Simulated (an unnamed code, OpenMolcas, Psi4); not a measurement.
# Be3O3 at 14 levels of theory: results, times and hardware

Be3O3 has 6 atoms, and is taken here as neutral and with spin multiplicity 1. A run at the CCSD(T)/def2-TZVPP level (150 basis functions) took 16 s in the unnamed code, on 4 threads of an Intel Xeon at 2.5 GHz, building on an earlier run.

Neighbour distances: Be–O 1.47 Å, Be–Be 2.23 Å. Single points, run with the unnamed code. Settings: no search from other starts. Hardware for each run: 4 threads of an Intel Xeon at 2.5 GHz.

| Method | Basis | Energy (hartree) | Correlation energy (hartree) | HOMO–LUMO gap (eV) | Wall time | Notes |
| --- | --- | --- | --- | --- | --- | --- |
| PBE-D4 | def2-TZVP (150 functions) | −270.00025 | – | 4.76 | 3.4 s | started from an earlier run; also forces |
| r²SCAN-D4 | def2-TZVP (150 functions) | −270.19293 | – | 5.60 | 4.0 s | started from an earlier run |
| HF | 6-31G (54 functions) | −268.72351 | – | 14.36 | 0.87 s |  |
| PBE0-D4 | def2-TZVP (150 functions) | −270.00581 | – | 7.07 | 3.4 s | started from an earlier run |
| r²SCAN0-D4 | def2-TZVP (150 functions) | −270.15358 | – | 7.63 | 4.2 s | started from an earlier run |
| r²SCANh-D4 | def2-TZVP (150 functions) | −270.17676 | – | 6.41 | 4.6 s | started from an earlier run |
| B2PLYP | def2-TZVP (150 functions) | −270.16782 | – | – | 7.0 s | 3 frozen orbitals; started from an earlier run |
| MP2 | def2-TZVP (150 functions) | −269.82169 | −0.90642 | – | 3.1 s | 3 frozen orbitals; started from an earlier run |
| RPA@PBE | def2-TZVP (150 functions) | −270.25680 | −1.39433 | – | 4.6 s | 3 frozen orbitals; started from an earlier run |
| CCSD(T) | def2-TZVPP (150 functions) | −269.85767 | −0.94240 | – | 16 s | 3 frozen orbitals; started from an earlier run |

No ratio to PBE-D4/def2-TZVP is drawn for the higher levels, since the runs differ in settings.

Another geometry was used too. Neighbour distances: Be–O 1.43 Å, Be–Be 2.27 to 2.28 Å. Single points, run with Psi4 1.11.

| Method | Basis | Energy (hartree) | Correlation energy (hartree) | HOMO–LUMO gap (eV) | Dipole (D) | Hardware | Notes |
| --- | --- | --- | --- | --- | --- | --- | --- |
| PBE | 6-31+G* (108 functions) | −269.89483 | – | 4.78 | 0.01 | 1 thread, AMD EPYC 7R43 (Zen 3) |  |
| HF | def2-SVP (69 functions) | −268.54728 | – | 13.78 | 0.01 | 1 thread, AMD EPYC 7571 | also forces |
| ωB97M-V | def2-SVP (69 functions) | −269.90531 | – | 11.19 | 0.01 | 1 thread, AMD EPYC 7R43 (Zen 3) |  |
| MP2 | def2-SVP (69 functions) | −269.17927 | −0.63199 | – | – | 1 thread, AMD EPYC 7571 | 3 frozen orbitals |
| CCSD | def2-SVP (69 functions) | −269.18158 | −0.63431 | – | – | 1 thread, AMD EPYC 7571 | 3 frozen orbitals |

MP2/def2-SVP gives 100 % of the correlation energy of CCSD/def2-SVP.

The geometry is the same as just above. Single points, computed with OpenMolcas 26.06. Each run used 1 thread of an Arm Neoverse V2.

| Method | Basis | Energy (hartree) | Correlation energy (hartree) | HOMO–LUMO gap (eV) | Dipole (D) | Notes |
| --- | --- | --- | --- | --- | --- | --- |
| PBE | 6-31+G* (108 functions) | −269.89483 | – | 4.78 | 0.01 | also forces |
| HF | def2-SVP (69 functions) | −268.54728 | – | 13.78 | 0.01 | also forces |
| PBE0 | def2-SVP (69 functions) | −269.64665 | – | 7.31 | 0.01 | also forces |
| CCSD(T) | ANO-S-VDZP (84 functions) | −269.54455 | −0.70650 | – | – | 3 frozen orbitals; RICD fitting |

The CCSD(T)/def2-TZVPP run was launched with `dft run in.yaml --threads 4 --pin off --events-out ev --progress --plain --max-ram 3916MiB`.

Each time is the wall time of a single run on a host shared with other jobs, which makes it rough. The unnamed code was a development build of December 2026, and later builds may differ in speed. The results hold for the settings shown, and need not be converged.
